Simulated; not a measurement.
# Timings for Ge5H3: PBE, PBE0 and more

Ge5H3 has 8 atoms, and is taken here with a charge of +1 and with spin multiplicity 3, which need not be its ground state. A run at the PBE0-D4/def2-TZVP level (258 basis functions) needed 44 s, on 4 threads of an Intel Xeon at 2.5 GHz.

Neighbour distances: Ge–Ge 2.43 to 2.90 Å, Ge–H 1.57 to 1.78 Å. Single points, run with an electronic-structure code. Settings: def2-TZVP (258 functions); unrestricted; no search from other starts. Each one ran with 4 threads of an Intel Xeon at 2.5 GHz.
- PBE-D4 (started from an earlier run): 15 s; energy −10385.03031 hartree
- HF (started from an earlier run): 50 s; energy −10378.30454 hartree
- PBE0-D4: 44 s; energy −10385.27566 hartree

No ratio to PBE-D4 is drawn for PBE0-D4, since the runs differ in settings.

The PBE0-D4 run was launched with `dft run in.yaml --threads 4 --pin off --events-out ev --progress --plain --max-ram 4787MiB`.

Each time is the wall time of a single run on a host shared with other jobs, which makes it rough. The times of the program are those of a development build of December 2026. Results belong to these settings; their convergence is not shown here.
